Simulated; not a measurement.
# Timings for MgLa15O24: PBE, HSE06 and more

The system is a supercell of composition MgLa15O24. A run at the HSE06 level (40 atoms, 1×1×1 shifted k mesh) finished in 6.2 min, on 8 threads of an Intel Xeon 6975P-C (Granite Rapids), building on an earlier run.

Cell: 40 atoms, edges of 7.881, 7.881 and 12.376 Å, angles of 90°, 90° and 120°, 16.64 Å³ per atom. Single points with forces, run with an electronic-structure code. Settings: a 1×1×1 shifted k mesh; spin-polarised; total moment held. Each run used 8 threads of an Intel Xeon 6975P-C (Granite Rapids).

| Method | Basis | Gap (eV) | Largest force (eV/Å) | Net moment (μB) | Wall time | Notes |
| --- | --- | --- | --- | --- | --- | --- |
| PBE | PAW (an earlier set), 550 eV | 0.10 | 0.014 | 1.00 | 20 s |  |
| r²SCAN | PAW (an earlier set), 500 eV | 0.14 | 0.119 | 1.00 | 30 s |  |
| HSE06 | PAW (an earlier set), 420 eV | 0.55 | 0.408 | 1.00 | 6.2 min | started from an earlier run; also populations, field gradients and analysis of states |

No ratio to PBE is drawn for r²SCAN or HSE06, since the runs differ in settings. At one k point in this cell, the results of HSE06 may be off.

The HSE06 run was launched with `dft run input.yaml --threads 8 --pin off --max-ram 19783MiB --backend cpu --events-out ev --progress --plain --runs-dir out`.

Each time is the wall time of a single run on a host shared with other jobs, which makes it rough. The times of the program are those of a development build of December 2026. With spin, its times can include a search for a lower state. Gaps lie between the cell's highest filled and lowest empty level on the k mesh. The 1×1×1 mesh is coarse, and a denser one would cost more. The results hold for the settings shown, and need not be converged.
